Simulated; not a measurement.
# How long does r²SCAN take for C5H8BrF?

C5H8BrF (SMILES CC(C)C=C(F)Br) has 15 atoms, and is taken here as neutral and with spin multiplicity 1. A run at the r²SCAN-D4/def2-SVP level (156 basis functions) took 2.2 s, on 4 threads of an Arm Neoverse V2.

Neighbour distances: C–Br 1.89 Å, C–F 1.34 Å, C–C 1.32 to 1.53 Å, C–H 1.08 to 1.09 Å. Single points, computed with an electronic-structure code. Each run used 4 threads of an Arm Neoverse V2.

| Method | Basis | Energy (hartree) | Wall time | Notes |
| --- | --- | --- | --- | --- |
| r²SCAN-D4 | def2-SVP (156 functions) | −2868.61892 | 2.2 s | no search from other starts |
| HF | STO-3G (56 functions) | −2834.37528 | 0.22 s |  |

No ratio is drawn from the two times, since the runs differ in settings.

The r²SCAN-D4/def2-SVP run was launched with `dft run input.yaml --threads 4 --pin off --max-ram 7830MiB --events-out events.jsonl --progress --plain --runs-dir runs`.

Each time is the wall time of a single run on a host shared with other jobs, which makes it rough. The times of the program are those of a development build of December 2026. Unless noted, its times include a search for a lower state from other starts. Results belong to these settings; their convergence is not shown here.
